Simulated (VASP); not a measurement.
# Timings for AgO2: PBE and r²SCAN

The system is a crystal of composition AgO2. A run at the r²SCAN level (3 atoms, 11×11×11 k mesh) finished in 3.0 min in VASP, with 1 MPI rank on an Intel Xeon Platinum 8488C (Sapphire Rapids). Every run below took under ten minutes.

Cell: 3 atoms, space group Fm-3m, edges of 3.626 Å, angles of 60°, 11.23 Å³ per atom. Single points, computed with VASP 6.6.1. Settings: plane waves to 520 eV with PAW (Ag, O); no spin polarisation.

| Method | k mesh | Gap (eV) | Pressure (GPa) | Wall time | Hardware |
| --- | --- | --- | --- | --- | --- |
| PBE | 36×36×36 | none | 2.9 | 7.0 min | 1 MPI rank, Intel Xeon |
| r²SCAN | 11×11×11 | none | −2.1 | 3.0 min | 1 MPI rank, Intel Xeon Platinum 8488C (Sapphire Rapids) |

No cost ratio is given, since the runs differ in hardware and settings. The time of r²SCAN includes a first step with PBE, which took 38 s.

Each step of the r²SCAN run was launched with `mpirun -np 1 vasp_std > vasp.out`.

Times are wall-clock times, each measured once on a host shared with other jobs, which makes it rough. The results hold for the settings shown, and need not be converged.
